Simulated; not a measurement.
# The cost of calculations on Ge2Br4

Ge2Br4 has 6 atoms, and is taken here with a charge of −1 and with spin multiplicity 2. A run at the PBE0-D4/def2-SVP level (192 basis functions) took 13 s, on 4 threads of an Arm Neoverse V2, building on an earlier run. Every run below took under a minute.

Neighbour distances: Ge–Br 2.46 to 2.47 Å, Ge–Ge 2.67 Å. Single points, computed with an electronic-structure code. Settings: def2-SVP (192 functions); unrestricted; no search from other starts; started from an earlier run. Each run used 4 threads of an Arm Neoverse V2.

| Method | Energy (hartree) | Wall time |
| --- | --- | --- |
| PBE-D4 | −14447.00778 | 6.0 s |
| PBE0-D4 | −14447.46242 | 13 s |

No cost ratio is given, because of a start from an earlier run.

The PBE0-D4 run was launched with `dft run in.yaml --threads 4 --pin off --events-out ev --progress --plain --max-ram 4787MiB`.

Times are wall-clock times, each measured once on a shared host, where other jobs can slow it. The program was a development build of December 2026, and later builds may differ in speed. The results hold for the settings shown, and need not be converged.
